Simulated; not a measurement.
# How long does CCSD(T) take for CH8GeSSi?

CH8GeSSi (SMILES S[SiH2][CH2][GeH3]) has 12 atoms, and is taken here as neutral and with spin multiplicity 1. A run at the CCSD(T)/def2-TZVPP level (275 basis functions) needed 1.9 min, on 4 threads of an Intel Xeon Platinum 8581C (Emerald Rapids).

Neighbour distances include: Ge–C 1.96 Å, Si–S 2.14 Å, Si–C 1.86 Å, Ge–H 1.54 Å. Single points, run with an electronic-structure code. Each one ran with 4 threads of an Intel Xeon Platinum 8581C (Emerald Rapids).

| Method | Basis | Energy (hartree) | Correlation energy (hartree) | HOMO–LUMO gap (eV) | Dipole (D) | Wall time | Notes |
| --- | --- | --- | --- | --- | --- | --- | --- |
| LDA | def2-TZVPP (275 functions) | −2801.55074 | – | 5.51 | – | 1.1 s |  |
| BLYP-D4 | def2-TZVPP (275 functions) | −2807.70220 | – | 5.51 | – | 1.6 s |  |
| B97M-V | def2-TZVPP (275 functions) | −2807.11577 | – | 6.17 | – | 5.5 s |  |
| r²SCAN-D4 | def2-TZVPP (275 functions) | −2807.58583 | – | 6.34 | 1.76 | 3.3 s | also forces |
| HSE06-D4 | def2-TZVPP (275 functions) | −2807.08745 | – | 6.92 | – | 3.0 s |  |
| PBE0-D4 | def2-TZVPP (275 functions) | −2807.10487 | – | 7.69 | – | 2.7 s |  |
| ωB97X-V | def2-TZVPP (275 functions) | −2807.36877 | – | 11.99 | – | 6.0 s |  |
| PBE-QIDH | def2-TZVPP (275 functions) | −2806.59655 | – | – | – | 4.5 s | 20 frozen orbitals |
| MP2 | def2-QZVPP (526 functions) | −2805.54142 | −1.05020 | – | – | 26 s | 20 frozen orbitals |
| RPA@PBE | def2-TZVPP (275 functions) | −2805.65533 | −1.29687 | – | – | 5.5 s | 20 frozen orbitals |
| CCSD(T) | def2-TZVPP (275 functions) | −2805.26607 | −0.83914 | – | – | 1.9 min | 20 frozen orbitals |

At the same numerical settings on the same kind of machine, PBE-QIDH/def2-TZVPP took about 3.9 times as long as LDA/def2-TZVPP, RPA@PBE/def2-TZVPP about 4.8 times and CCSD(T)/def2-TZVPP about 97 times. No ratio to LDA/def2-TZVPP is drawn for r²SCAN-D4/def2-TZVPP or MP2/def2-QZVPP, since the runs differ in settings.

The CCSD(T)/def2-TZVPP run was launched with `dft run in.yaml --threads 4 --pin off --events-out ev --progress --plain --max-ram 10444MiB`.

Each time is the wall time of a single run on a shared host, where other jobs can slow it. The times of the program are those of a development build of December 2026. Unless noted, its times include a search for a lower state from other starts. Results belong to these settings; their convergence is not shown here.
